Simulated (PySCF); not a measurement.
# How long does PBE0 take for C7H14Cl2?

C7H14Cl2 (SMILES CCC(Cl)CC(Cl)CC) has 23 atoms, and is taken here as neutral and with spin multiplicity 1. An NMR calculation at the PBE0/pcSseg-1 level (237 basis functions) took 1.7 min in PySCF, on 1 thread of an Arm Neoverse V1. Every run below took under five minutes.

Neighbour distances: C–Cl 1.80 Å, C–C 1.52 to 1.53 Å, C–H 1.09 Å. NMR calculation with field gradients, computed with PySCF 2.14.0 (with in-house routines). Settings: pcSseg-1 (237 functions); density fitting. PBE0 took 1.7 min on 1 thread of an Arm Neoverse V1. Result: mean C shielding 145.8 ppm, mean H shielding 29.90 ppm, HOMO–LUMO gap 9.12 eV.

Another geometry was used too. Neighbour distances: C–Cl 1.79 Å, C–C 1.53 Å, C–H 1.09 Å. NMR calculation, computed with PySCF 2.14.0 (with in-house routines). Settings: def2-SVP (204 functions); density fitting. KT2 took 54 s on 1 thread of an Arm Neoverse V1. Result: mean C shielding 155.3 ppm, mean H shielding 29.81 ppm, HOMO–LUMO gap 6.75 eV.

Times are wall-clock times, each measured once on a host shared with other jobs, which makes it rough. The results hold for the settings shown, and need not be converged.
